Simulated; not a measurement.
# C3H10N2Si: results and run times by method

C3H10N2Si (SMILES CC(N)N1C[SiH2]1) has 16 atoms, and is taken here as neutral and with spin multiplicity 1. A geometry optimisation at the PBE0-D4/STO-3G level (44 basis functions) needed 59 s, on 1 thread of an Intel Xeon Platinum 8259CL (Cascade Lake).

Neighbour distances at the start include: Si–N 1.77 Å, Si–C 1.86 Å, C–N 1.43 to 1.49 Å, C–C 1.56 Å. Geometry optimisations, run with an electronic-structure code.
- PBE-D4 (6-31G, 78 functions): 2.1 min on 1 thread of an AMD EPYC (Zen 3); energy −518.72471 hartree, dipole 1.32 D
- PBE0-D4 (STO-3G, 44 functions): 59 s on 1 thread of an Intel Xeon Platinum 8259CL (Cascade Lake); energy −512.71296 hartree, dipole 2.05 D

No ratio is drawn from the two times, since the runs differ in hardware and settings.

The PBE0-D4/STO-3G run was launched with `dft run input.yaml --threads 1 --pin off --max-ram 2048MiB --backend cpu --events-out ev --progress --plain --runs-dir out`.

Each time is the wall time of a single run on a host shared with other jobs, which makes it rough. The program was a development build of December 2026, and later builds may differ in speed. Unless noted, its times include a search for a lower state from other starts. The results hold for the settings shown, and need not be converged.
